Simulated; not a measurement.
# CH3AlOS: results and run times by method

CH3AlOS has 7 atoms, and is taken here as neutral and with spin multiplicity 1. A run at the CCSD(T)/def2-TZVPP level (188 basis functions) needed 42 s, on 2 threads of an Arm Neoverse V2. Every run below took under a minute.

Neighbour distances include: Al–S 2.47 Å, S–O 1.70 Å, C–S 1.83 Å, Al–C 1.98 Å. Single points, computed with an electronic-structure code. Settings: def2-TZVPP (188 functions). Each one ran with 2 threads of an Arm Neoverse V2.
- PBE-D4: 1.9 s; energy −755.31848 hartree
- r²SCAN-D4: 4.3 s; energy −755.63303 hartree
- B3LYP-D4: 2.4 s; energy −755.79324 hartree
- PBE0-D4: 3.0 s; energy −755.36782 hartree, HOMO–LUMO gap 5.67 eV
- ωB97M-V: 9.0 s; energy −755.66815 hartree
- CCSD(T) (12 frozen orbitals): 42 s; energy −754.62005 hartree, correlation energy −0.71918 hartree

At the same numerical settings on the same kind of machine, r²SCAN-D4 took about 2.3 times as long as PBE-D4, ωB97M-V about 4.9 times and CCSD(T) about 23 times.

The CCSD(T) run was launched with `dft run in.yaml --threads 2 --pin off --events-out ev --progress --plain --max-ram 4352MiB`.

Each time is the wall time of a single run on a shared host, where other jobs can slow it. The times of the program are those of a development build of December 2026. Unless noted, its times include a search for a lower state from other starts. Results belong to these settings; their convergence is not shown here.
